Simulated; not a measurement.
# C5H9ClF2: results and run times by method

C5H9ClF2 (SMILES CC(C)CC(F)(F)Cl) has 17 atoms, and is taken here as neutral and with spin multiplicity 1. A run at the CCSD(T)/def2-SVP level (161 basis functions) took 69 s, on 4 threads of an Arm Neoverse V2.

Neighbour distances: C–Cl 1.81 Å, C–F 1.35 Å, C–C 1.51 to 1.53 Å, C–H 1.10 to 1.11 Å. Single points, run with an electronic-structure code. Each run used 4 threads of an Arm Neoverse V2.

| Method | Basis | Energy (hartree) | Correlation energy (hartree) | Wall time | Notes |
| --- | --- | --- | --- | --- | --- |
| MP2 | def2-TZVPP (385 functions) | −854.68987 | −1.55263 | 13 s | 12 frozen orbitals |
| CCSD(T) | def2-SVP (161 functions) | −853.83993 | −1.32261 | 69 s | 12 frozen orbitals |

No cost ratio is given, since the runs differ in settings.

Another geometry was used too. Neighbour distances: C–Cl 1.80 Å, C–F 1.35 Å, C–C 1.52 to 1.54 Å, C–H 1.09 Å. Single point, computed with an electronic-structure code. Settings: def2-SVP (161 functions); no search from other starts. r²SCAN-D4 took 2.5 s on 4 threads of an Arm Neoverse V2. Result: energy −855.17866 hartree.

The CCSD(T)/def2-SVP run was launched with `dft run input.yaml --threads 4 --pin off --max-ram 7830MiB --events-out events.jsonl --progress --plain --runs-dir runs`.

Each time is the wall time of a single run on a shared host, where other jobs can slow it. The times of the program are those of a development build of December 2026. Unless noted, its times include a search for a lower state from other starts. Results belong to these settings; their convergence is not shown here.
